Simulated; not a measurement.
# Timings for SnClF: PBE, PBE0 and more

The system is a crystal of composition SnClF. A run at the PBE0 level (12 atoms, 4×6×2 k mesh) took 2.6 min, on 4 threads of an Intel Xeon Platinum 8488C (Sapphire Rapids). Every run below took under five minutes.

Starting cell: 12 atoms, space group Pnma, edges of 6.126, 4.365 and 10.136 Å, angles of 90°, 22.59 Å³ per atom. Relaxations of cell and atoms, run with an electronic-structure code. Settings: no spin polarisation.

| Method | Basis | k mesh | Relaxed volume (Å³/atom) | Gap (eV) | Wall time | Hardware |
| --- | --- | --- | --- | --- | --- | --- |
| PBE | PAW, 420 eV | 4×4×2 | 24.38 | 3.61 | 2.4 min | 1 thread, Arm Neoverse V1 |
| r²SCAN | PAW (an earlier set), 500 eV | 4×6×4 | 23.38 | 3.78 | 2.0 min | 4 threads, Intel Xeon Platinum 8488C (Sapphire Rapids) |

No ratio is drawn from the two times, since the runs differ in hardware and settings.

Another cell: 12 atoms, space group Pnma, edges of 6.134, 4.355 and 10.503 Å, angles of 90°, 23.38 Å³ per atom. Single point with forces, stress, DOS, Bader charges, populations and fields on a grid, run with an electronic-structure code. Settings: plane waves to 420 eV with PAW (an earlier set); a 4×6×2 k mesh; no spin polarisation. PBE0 took 2.6 min on 4 threads of an Intel Xeon Platinum 8488C (Sapphire Rapids). Result: gap 5.08 eV, pressure 0.5 GPa, largest force 0.063 eV/Å.

The PBE0 run was launched with `dft run input.yaml --threads 4 --pin off --max-ram 10240MiB --backend cpu --events-out ev --progress --plain --runs-dir out`.

Each time is the wall time of a single run on a shared host, where other jobs can slow it. The program was a development build of December 2026, and later builds may differ in speed. Gaps are read on the k mesh, which can miss the band edges. Results belong to these settings; their convergence is not shown here.
